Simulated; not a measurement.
# How long does PBE0 take for CdSiH4SO?

CdSiH4SO has 8 atoms, and is taken here with a charge of +1 and with spin multiplicity 2. A run at the PBE0-D3(BJ)/def2-mTZVP level (113 basis functions) needed 20 s, on 4 threads of an Arm Neoverse V2.

Neighbour distances include: Cd–S 2.31 Å, Cd–O 1.96 Å, Si–O 1.62 Å, S–H 1.34 Å. Single points, run with an electronic-structure code. Settings: unrestricted; core potential. Each one ran with 4 threads of an Arm Neoverse V2.
- LC-ωPBE (def2-SVP, 101 functions): 2.9 s; energy −932.23442 hartree
- PBE0-D3(BJ) (def2-mTZVP, 113 functions): 20 s; energy −932.48476 hartree

No ratio is drawn from the two times, since the runs differ in settings.

The PBE0-D3(BJ)/def2-mTZVP run was launched with `dft run in.yaml --threads 4 --pin off --events-out ev --progress --plain --max-ram 10444MiB`.

Times are wall-clock times, each measured once on a host shared with other jobs, which makes it rough. The program was a development build of December 2026, and later builds may differ in speed. Unless noted, its times include a search for a lower state from other starts. The results hold for the settings shown, and need not be converged.
